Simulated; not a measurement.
# C2H8GeO at 11 levels of theory: results, times and hardware

C2H8GeO (SMILES CO[CH2][GeH3]) has 12 atoms, and is taken here as neutral and with spin multiplicity 1. A run at the CCSD(T)/def2-TZVPP level (253 basis functions) needed 3.7 min, on 4 threads of an Arm Neoverse V2.

Neighbour distances: Ge–C 1.97 Å, C–O 1.40 Å, Ge–H 1.54 Å, C–H 1.09 to 1.10 Å. Single points, run with an electronic-structure code. Each one ran with 4 threads of an Arm Neoverse V2.

| Method | Basis | Energy (hartree) | Correlation energy (hartree) | HOMO–LUMO gap (eV) | Dipole (D) | Wall time | Notes |
| --- | --- | --- | --- | --- | --- | --- | --- |
| BLYP-D4 | def2-TZVPP (253 functions) | −2233.28444 | – | 6.09 | – | 2.2 s |  |
| revPBE-D4 | def2-TZVPP (253 functions) | −2233.09206 | – | 6.18 | – | 2.0 s |  |
| B97M-V | def2-TZVPP (253 functions) | −2232.87191 | – | 6.76 | – | 10 s |  |
| r²SCAN-D4 | def2-TZVPP (253 functions) | −2233.18244 | – | 6.93 | 1.47 | 4.6 s | also forces |
| HSE06-D4 | def2-TZVPP (253 functions) | −2232.83294 | – | 7.74 | – | 3.2 s |  |
| PBE0-D4 | def2-TZVPP (253 functions) | −2232.84176 | – | 8.52 | – | 3.1 s |  |
| ωB97X-V | def2-TZVPP (253 functions) | −2233.04349 | – | 12.89 | – | 7.5 s |  |
| B2PLYP | def2-TZVPP (253 functions) | −2232.78134 | – | – | – | 5.5 s | 12 frozen orbitals |
| MP2 | def2-QZVPP (500 functions) | −2231.86189 | −1.16108 | – | – | 29 s | 12 frozen orbitals |
| RPA@PBE | def2-TZVPP (253 functions) | −2231.99336 | −1.40435 | – | – | 6.0 s | 12 frozen orbitals |
| CCSD(T) | def2-TZVPP (253 functions) | −2231.57823 | −0.92714 | – | – | 3.7 min | 12 frozen orbitals |

With matching settings and hardware, B2PLYP/def2-TZVPP took about 2.5 times as long as BLYP-D4/def2-TZVPP, RPA@PBE/def2-TZVPP about 2.7 times and CCSD(T)/def2-TZVPP about 100 times. No ratio to BLYP-D4/def2-TZVPP is drawn for r²SCAN-D4/def2-TZVPP or MP2/def2-QZVPP, since the runs differ in settings.

The CCSD(T)/def2-TZVPP run was launched with `dft run in.yaml --threads 4 --pin off --events-out ev --progress --plain --max-ram 10444MiB`.

Each time is the wall time of a single run on a host shared with other jobs, which makes it rough. The program was a development build of December 2026, and later builds may differ in speed. Unless noted, its times include a search for a lower state from other starts. Results belong to these settings; their convergence is not shown here.
